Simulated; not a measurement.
# The cost of calculations on B2N2

B2N2 has 4 atoms, and is taken here as neutral and with spin multiplicity 3, which need not be its ground state. A run at the PBE0-D4/def2-TZVPD level (148 basis functions) took 5.5 s, on 4 threads of an Arm Neoverse V2. Every run below took under a minute.

Neighbour distances: B–N 1.32 to 1.33 Å. Single points, computed with an electronic-structure code. Settings: def2-TZVPD (148 functions); unrestricted; no search from other starts. Each run used 4 threads of an Arm Neoverse V2.
- PBE-D4 (started from an earlier run): 4.6 s; energy −158.92398 hartree
- r²SCAN-D4 (started from an earlier run): 14 s; energy −159.03799 hartree
- PBE0-D4: 5.5 s; energy −158.92519 hartree

No ratio to PBE-D4 is drawn for r²SCAN-D4 or PBE0-D4, because of different settings or a start from an earlier run.

The PBE0-D4 run was launched with `dft run in.yaml --threads 4 --pin off --events-out ev --progress --plain --max-ram 3916MiB`.

Each time is the wall time of a single run on a shared host, where other jobs can slow it. The times of the program are those of a development build of December 2026. The results hold for the settings shown, and need not be converged.
